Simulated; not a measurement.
# What PBE and MP2 cost for C10H14RuSi2

C10H14RuSi2 has 27 atoms, and is taken here as neutral and with spin multiplicity 3, which need not be its ground state. A run at the MP2/def2-SVP level (277 basis functions) finished in 39 s, on 4 threads of an Arm Neoverse V1, building on an earlier run. Every run below took under a minute.

Neighbour distances include: Ru–C 2.21 to 2.52 Å, Si–C 1.87 Å, C–C 1.44 to 1.45 Å, Si–H 1.51 Å. Single points, computed with an electronic-structure code. Settings: unrestricted; no search from other starts. Hardware for each run: 4 threads of an Arm Neoverse V1.
- PBE-D4 (def2-SVP, 277 functions; core potential; started from an earlier run): 18 s; energy −1062.12170 hartree
- r²SCAN-D4 (def2-SVP, 277 functions; core potential; started from an earlier run): 43 s; energy −1062.64518 hartree
- HF (STO-3G, 109 functions): 6.0 s; energy −5351.14420 hartree
- PBE0-D4 (def2-SVP, 277 functions; core potential; started from an earlier run): 35 s; energy −1062.18551 hartree
- MP2 (def2-SVP, 277 functions; 20 frozen orbitals; core potential; started from an earlier run): 39 s; energy −1060.22567 hartree, correlation energy −1.94641 hartree

No ratio to PBE-D4/def2-SVP is drawn for r²SCAN-D4/def2-SVP, PBE0-D4/def2-SVP or MP2/def2-SVP, because of a start from an earlier run. ⟨S²⟩ of the unrestricted determinant reaches 2.34, against 2.00 for a pure spin state.

The MP2/def2-SVP run was launched with `dft run in.yaml --threads 4 --pin off --events-out ev --progress --plain --max-ram 6963MiB`.

Each time is the wall time of a single run on a host shared with other jobs, which makes it rough. The program was a development build of December 2026, and later builds may differ in speed. The results hold for the settings shown, and need not be converged.
